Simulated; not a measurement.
# How long does HSE06 take for CrAl47O72?

The system is a supercell of composition CrAl47O72 with a charge of +1 per cell. A run at the HSE06 level (120 atoms, 1×1×1 shifted k mesh) finished in 32 s, on one NVIDIA GB200 GPU and 8 threads of an Arm Neoverse V2. Every run below took under a minute.

Cell: 120 atoms, edges of 9.548, 9.548 and 13.014 Å, angles of 90°, 90° and 120°, 8.56 Å³ per atom. Single point with forces, populations and analysis of states, run with an electronic-structure code. Settings: plane waves to 420 eV with PAW; a 1×1×1 shifted k mesh; no spin polarisation; symmetry off. HSE06 took 32 s on one NVIDIA GB200 GPU and 8 threads of an Arm Neoverse V2. Result: gap 2.76 eV, largest force 0.356 eV/Å.

Starting cell: 120 atoms, edges of 9.548, 9.548 and 13.014 Å, angles of 90°, 90° and 120°, 8.56 Å³ per atom. Its atoms' positions may differ from those above. Relaxation of the atoms, computed with an electronic-structure code. Further output: populations. Settings: plane waves to 420 eV with PAW; a 1×1×1 shifted k mesh; spin-polarised; symmetry off. PBEsol took 7.3 s on one NVIDIA GB200 GPU and 8 threads of an Arm Neoverse V2. Result: gap 0.22 eV, net moment 2.00 μB.

The HSE06 run was launched with `dft run in.yaml --threads 8 --pin off --max-ram 118750MiB --runs-dir r --events-out ev --progress --plain --backend cuda --devices 0, --max-vram 170GiB`.

Times are wall-clock times, each measured once on a shared host, where other jobs can slow it. Other jobs may have used the GPU too. The times of the program are those of a development build of December 2026. With spin, its times can include a search for a lower state. Gaps lie between the cell's highest filled and lowest empty level on the k mesh. The 1×1×1 mesh is coarse, and a denser one would cost more. Results belong to these settings; their convergence is not shown here.
